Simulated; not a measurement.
# The cost of calculations on W2Te4

The system is a sheet of composition W2Te4. A run at the r²SCAN level (6 atoms, 12×7×1 k mesh) finished in 7.3 s, on 8 threads of an Intel Xeon 6975P-C (Granite Rapids). Every run below took under a minute.

Cell: 6 atoms, edges of 3.477, 6.249 and 19.141 Å, angles of 90°. Single points, run with an electronic-structure code. Settings: a 12×7×1 k mesh. Hardware for each run: 8 threads of an Intel Xeon 6975P-C (Granite Rapids).

| Method | Basis | Gap (eV) | Wall time | Notes |
| --- | --- | --- | --- | --- |
| LDA | PAW, 420 eV | none | 3.2 s | no spin polarisation |
| PBE+SOC | fully relativistic PAW, 420 eV | none | 56 s | noncollinear spin; also fields on a grid |
| r²SCAN | PAW, 500 eV | none | 7.3 s | no spin polarisation |

No ratio to PBE+SOC is drawn for r²SCAN, since the runs differ in settings.

The r²SCAN run was launched with `dft run input.yaml --threads 8 --pin off --max-ram 23552MiB --backend cpu --events-out ev --progress --plain --runs-dir out`.

Times are wall-clock times, each measured once on a host shared with other jobs, which makes it rough. The times of the program are those of a development build of December 2026. With spin, its times can include a search for a lower state. The results hold for the settings shown, and need not be converged.
